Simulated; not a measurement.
# The cost of calculations on C6H4FN

C6H4FN (SMILES N#CC1=CC(F)=CC1) has 12 atoms, and is taken here as neutral and with spin multiplicity 3, which need not be its ground state. A run at the PBE0/def2-SVPD level (195 basis functions) finished in 8.1 s, on 4 threads of an Arm Neoverse V1. Every run below took under ten seconds.

Neighbour distances: C–F 1.33 Å, C–N 1.17 Å, C–C 1.36 to 1.51 Å, C–H 1.09 to 1.11 Å. Single point, run with an electronic-structure code. Settings: def2-SVPD (195 functions); unrestricted. PBE0 took 8.1 s on 4 threads of an Arm Neoverse V1. Result: energy −384.79225 hartree.

Another geometry was used too. Neighbour distances: C–F 1.34 Å, C–N 1.15 Å, C–C 1.34 to 1.50 Å, C–H 1.07 to 1.09 Å. Single point, run with an electronic-structure code. Settings: def2-SVP (132 functions); unrestricted; no search from other starts. r²SCAN-D4 took 3.9 s on 4 threads of an Arm Neoverse V1. Result: energy −384.99501 hartree.

The PBE0/def2-SVPD run was launched with `dft run input.yaml --threads 4 --pin off --max-ram 7830MiB --events-out events.jsonl --progress --plain --runs-dir runs`.

Times are wall-clock times, each measured once on a host shared with other jobs, which makes it rough. The times of the program are those of a development build of December 2026. Unless noted, its times include a search for a lower state from other starts. Results belong to these settings; their convergence is not shown here.
